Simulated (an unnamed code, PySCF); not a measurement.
# What r²SCAN cost for C8H7F

C8H7F (SMILES FC1=CC2C=CC1C=C2) has 16 atoms, and is taken here as neutral and with spin multiplicity 1. An NMR calculation at the LC-ωPBE/pcSseg-1 level (188 basis functions) finished in PySCF, on 1 thread of an Arm Neoverse V2.

Neighbour distances: C–F 1.34 Å, C–C 1.32 to 1.52 Å, C–H 1.07 to 1.09 Å. Single points, run with the unnamed code. Hardware for each run: 4 threads of an Arm Neoverse V1.

| Method | Basis | Energy (hartree) | Wall time | Notes |
| --- | --- | --- | --- | --- |
| r²SCAN-D4 | def2-SVP (161 functions) | −408.28646 | 2.5 s | no search from other starts |
| HF | STO-3G (52 functions) | −401.26203 | 0.26 s |  |

No cost ratio is given, since the runs differ in settings.

Neighbour distances: C–F 1.34 Å, C–C 1.32 to 1.52 Å, C–H 1.07 to 1.09 Å. NMR calculation with field gradients, computed with PySCF 2.14.0 (with in-house routines). Settings: pcSseg-1 (188 functions); density fitting; LC-ωPBE. Result: mean C shielding 60.9 ppm, mean H shielding 25.48 ppm, HOMO–LUMO gap 10.87 eV.

The r²SCAN-D4/def2-SVP run was launched with `dft run input.yaml --threads 4 --pin off --max-ram 7830MiB --events-out events.jsonl --progress --plain --runs-dir runs`.

Times are wall-clock times, each measured once on a host shared with other jobs, which makes it rough. The unnamed code was a development build of December 2026, and later builds may differ in speed. Unless noted, its times include a search for a lower state from other starts. The results hold for the settings shown, and need not be converged.
